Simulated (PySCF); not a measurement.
# Timings for CH4F3P3Si: KT2 and PBE0

CH4F3P3Si (SMILES FC(F)(F)p1[pH]p1[SiH3]) has 12 atoms, and is taken here as neutral and with spin multiplicity 1. An NMR calculation at the PBE0/pcSseg-1 level (184 basis functions) finished in 39 s in PySCF, on 1 thread of an Arm Neoverse N1. Every run below took under a minute.

Neighbour distances include: P–P 2.21 to 2.23 Å, Si–P 2.27 Å, C–P 1.91 Å, C–F 1.33 Å. NMR calculations, computed with PySCF 2.14.0 (with in-house routines). Settings: pcSseg-1 (184 functions); density fitting. Hardware for each run: 1 thread of an Arm Neoverse N1.
- KT2: 50 s; mean C shielding 48.2 ppm, mean H shielding 28.09 ppm, HOMO–LUMO gap 4.57 eV
- PBE0 (continuum solvent, chloroform): 39 s; mean C shielding 48.9 ppm, mean H shielding 28.07 ppm, HOMO–LUMO gap 6.44 eV

No cost ratio is given, since the runs differ in settings.

Each time is the wall time of a single run on a host shared with other jobs, which makes it rough. Results belong to these settings; their convergence is not shown here.
